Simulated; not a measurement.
SiNH2 at 10 levels of theory: results, times and hardware

SiNH2 has 4 atoms, and is taken here with a charge of +1 and with spin multiplicity 3, which need not be its ground state. A run at the CCSDT(Q)/cc-pVTZ level (92 basis functions) needed 20 s, on one NVIDIA H100 GPU and 2 threads of an AMD EPYC 7R13 (Zen 3). Every run below took under five minutes.

Neighbour distances: Si–N 1.59 Å, Si–H 1.51 Å, N–H 1.01 Å. Single points, run with an electronic-structure code. Settings: unrestricted.

Method    Basis                       Energy (hartree)  Correlation energy (hartree)  Wall time  Hardware                                            Notes
PBE       cc-pVTZ (92 functions)      −344.81074        –                             9.0 s      1 × NVIDIA H100 + 2 threads, AMD EPYC 7R13 (Zen 3)
r²SCAN    cc-pVTZ (92 functions)      −344.97294        –                             12 s       1 × NVIDIA H100 + 2 threads, AMD EPYC 7R13 (Zen 3)
HF        cc-pVTZ (92 functions)      −344.19708        –                             3.9 s      1 thread, AMD EPYC 7R13 (Zen 3)
B3LYP     cc-pVTZ (92 functions)      −345.05176        –                             10 s       1 × NVIDIA H100 + 2 threads, AMD EPYC 7R13 (Zen 3)
PBE0      cc-pVTZ (92 functions)      −344.84156        –                             11 s       1 × NVIDIA H100 + 2 threads, AMD EPYC 7R13 (Zen 3)
ωB97M-V   cc-pVTZ (92 functions)      −344.98716        –                             34 s       1 × NVIDIA H100 + 2 threads, AMD EPYC 7R13 (Zen 3)
B2PLYP    cc-pVTZ (92 functions)      −344.86738        –                             22 s       1 × NVIDIA H100 + 2 threads, AMD EPYC 7R13 (Zen 3)  6 frozen orbitals
RPA@PBE   cc-pVTZ (92 functions)      −344.62831        −0.45649                      22 s       1 × NVIDIA H100 + 2 threads, AMD EPYC 7R13 (Zen 3)  6 frozen orbitals
CCSD(T)   cc-pVTZ (92 functions)      −344.47272        −0.27563                      8.5 s      1 × NVIDIA H100 + 2 threads, AMD EPYC 7R13 (Zen 3)  6 frozen orbitals
CCSD(T)   def2-QZVPP (187 functions)  −344.50079        −0.29168                      1.9 min    4 threads, Arm Neoverse V2                          6 frozen orbitals
CCSDT(Q)  cc-pVTZ (92 functions)      −344.47440        −0.27730                      20 s       1 × NVIDIA H100 + 2 threads, AMD EPYC 7R13 (Zen 3)  6 frozen orbitals

No ratio to PBE/cc-pVTZ is drawn for the higher levels, because of different hardware or settings or searches for a lower state. CCSDT(Q)/cc-pVTZ lies 1.68 millihartree below CCSD(T)/cc-pVTZ.

The CCSDT(Q)/cc-pVTZ run was launched with:
    dft run in.yaml --threads 2 --pin off --events-out ev --progress --plain --max-ram 16896MiB --backend cuda --devices 0, --max-vram 18GiB

Each time is the wall time of a single run on a host shared with other jobs, which makes it rough. Other jobs may have used the GPU too. The program was a development build of December 2026, and later builds may differ in speed. Unless noted, its times include a search for a lower state from other starts. The results hold for the settings shown, and need not be converged.
